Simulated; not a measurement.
# What HF and r²SCAN cost for InAlSiNH4

InAlSiNH4 has 8 atoms, and is taken here with a charge of +1 and with spin multiplicity 1. A run at the r²SCAN-D4/def2-SVP level (96 basis functions) needed 1.7 s, on 1 thread of an Intel Xeon 6975P-C (Granite Rapids).

Neighbour distances include: In–N 2.41 Å, Al–Si 2.49 Å, Si–N 1.67 Å, Si–H 1.49 Å. Single points, run with an electronic-structure code. Each run used 1 thread of an Intel Xeon 6975P-C (Granite Rapids).
- r²SCAN-D4 (def2-SVP, 96 functions; no search from other starts; core potential): 1.7 s; energy −778.75870 hartree, HOMO–LUMO gap 3.42 eV
- HF (STO-3G, 54 functions): 0.63 s; energy −6263.42472 hartree

No ratio is drawn from the two times, since the runs differ in settings.

The r²SCAN-D4/def2-SVP run was launched with `dft run input.yaml --threads 1 --pin off --max-ram 2610MiB --events-out events.jsonl --progress --plain --runs-dir runs`.

Times are wall-clock times, each measured once on a host shared with other jobs, which makes it rough. The program was a development build of December 2026, and later builds may differ in speed. Unless noted, its times include a search for a lower state from other starts. The results hold for the settings shown, and need not be converged.
